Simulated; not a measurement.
# Timings for ZnB63As64: PBE, HSE06 and more

The system is a supercell of composition ZnB63As64. A run at the HSE06 level (128 atoms, 1×1×1 shifted k mesh) took 3.9 min, on one NVIDIA H100 GPU and 4 threads of an AMD EPYC 7R13 (Zen 3), building on an earlier run. Every run below took under five minutes.

Cell: 128 atoms, edges of 13.603 Å, angles of 60°, 13.90 Å³ per atom. Single points with forces, run with an electronic-structure code. Settings: spin-polarised; total moment held. Each run used one NVIDIA H100 GPU and 4 threads of an AMD EPYC 7R13 (Zen 3).
- PBE (plane waves to 420 eV with PAW (an earlier set); 2×2×2 shifted mesh; started from an earlier run; also populations, field gradients and analysis of states): 76 s; no gap, largest force 0.234 eV/Å, net moment 1.00 μB
- r²SCAN (plane waves to 500 eV with PAW (an earlier set); 2×2×2 shifted mesh): 26 s; no gap, largest force 0.338 eV/Å, net moment 1.00 μB
- HSE06 (plane waves to 420 eV with PAW (an earlier set); 1×1×1 shifted mesh; started from an earlier run; also populations, field gradients and analysis of states): 3.9 min; largest force 0.214 eV/Å

No ratio to PBE is drawn for r²SCAN or HSE06, since the runs differ in settings. At one k point in this cell, the results of HSE06 may be off.

Each time is the wall time of a single run on a shared host, where other jobs can slow it. Other jobs may have used the GPU too. The program was a development build of December 2026, and later builds may differ in speed. With spin, its times can include a search for a lower state. Results belong to these settings; their convergence is not shown here.
